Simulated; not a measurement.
# SiN2H6 at 2 levels of theory: results, times and hardware

SiN2H6 (SMILES [NH3+][N-][SiH3]) has 9 atoms, and is taken here as neutral and with spin multiplicity 1. A run at the r²SCAN-D4/def2-SVP level (76 basis functions) took 1.6 s, on 1 thread of an Arm Neoverse V2. Every run below took under ten seconds.

Neighbour distances: Si–N 1.68 Å, N–N 1.42 Å, Si–H 1.45 to 1.49 Å, N–H 1.03 to 1.04 Å. Single points, run with an electronic-structure code. Each one ran with 1 thread of an Arm Neoverse V2.

| Method | Basis | Energy (hartree) | Wall time | Notes |
| --- | --- | --- | --- | --- |
| r²SCAN-D4 | def2-SVP (76 functions) | −402.23547 | 1.6 s | no search from other starts |
| HF | STO-3G (25 functions) | −396.40521 | 0.10 s |  |

No ratio is drawn from the two times, since the runs differ in settings.

The r²SCAN-D4/def2-SVP run was launched with `dft run input.yaml --threads 1 --pin off --max-ram 2610MiB --events-out events.jsonl --progress --plain --runs-dir runs`.

Times are wall-clock times, each measured once on a shared host, where other jobs can slow it. The times of the program are those of a development build of December 2026. Unless noted, its times include a search for a lower state from other starts. The results hold for the settings shown, and need not be converged.
